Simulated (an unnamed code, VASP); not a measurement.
# Timings for CdCAs2: r²SCAN

The system is a crystal of composition CdCAs2. A relaxation of cell and atoms at the r²SCAN+rVV10 level (8 atoms, 8×2×6 k mesh) took 4.5 min in the unnamed code, on 4 threads of an Intel Xeon Platinum 8488C (Sapphire Rapids).

Starting cell: 8 atoms, space group Pmn2_1, edges of 2.940, 9.900 and 4.899 Å, angles of 90°, 17.82 Å³ per atom. Relaxation of cell and atoms, computed with the unnamed code. Settings: plane waves to 500 eV with PAW; an 8×2×6 k mesh; no spin polarisation. r²SCAN+rVV10 took 4.5 min on 4 threads of an Intel Xeon Platinum 8488C (Sapphire Rapids). Result: relaxed volume 17.86 Å³/atom, no gap.

The cell is the same as at the start above. Single point with forces, stress and fields on a grid, run with VASP 6.6.1. Settings: plane waves to 600 eV with PAW (As, C, Cd); a 6×4×4 k mesh; no spin polarisation; PBEsol with 1 MPI rank on an AMD EPYC (Zen 3). Result: no gap, pressure 0.6 GPa, largest force 0.116 eV/Å.

The r²SCAN+rVV10 run was launched with `dft run input.yaml --threads 4 --pin off --max-ram 4608MiB --backend cpu --events-out ev --progress --plain --runs-dir out`.

Each time is the wall time of a single run on a host shared with other jobs, which makes it rough. The unnamed code was a development build of December 2026, and later builds may differ in speed. Results belong to these settings; their convergence is not shown here.
